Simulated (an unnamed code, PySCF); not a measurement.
# C5H9FSi2 at 3 levels of theory: results, times and hardware

C5H9FSi2 (SMILES C#CC1CC[SiH2][SiH]1F) has 17 atoms, and is taken here as neutral and with spin multiplicity 1.

Neighbour distances include: Si–Si 2.31 Å, Si–F 1.63 Å, Si–C 1.92 to 1.93 Å, C–C 1.20 to 1.54 Å. Single points, computed with the unnamed code. Each one ran with 4 threads of an Arm Neoverse V1.
- r²SCAN-D4 (def2-SVP, 165 functions; no search from other starts): 2.5 s; energy −874.14483 hartree
- HF (STO-3G, 57 functions): 0.26 s; energy −861.49825 hartree

No cost ratio is given, since the runs differ in settings.

Neighbour distances include: Si–Si 2.31 Å, Si–F 1.63 Å, Si–C 1.92 to 1.93 Å, C–C 1.20 to 1.54 Å. NMR calculation with field gradients and fields on a grid, computed with PySCF 2.14.0 (with in-house routines). Settings: pcSseg-1 (195 functions); density fitting; PBE0. Result: mean C shielding 140.0 ppm, mean H shielding 29.00 ppm, HOMO–LUMO gap 6.63 eV.

The r²SCAN-D4/def2-SVP run was launched with `dft run input.yaml --threads 4 --pin off --max-ram 7830MiB --events-out events.jsonl --progress --plain --runs-dir runs`.

Times are wall-clock times, each measured once on a shared host, where other jobs can slow it. The unnamed code was a development build of December 2026, and later builds may differ in speed. Unless noted, its times include a search for a lower state from other starts. The results hold for the settings shown, and need not be converged.
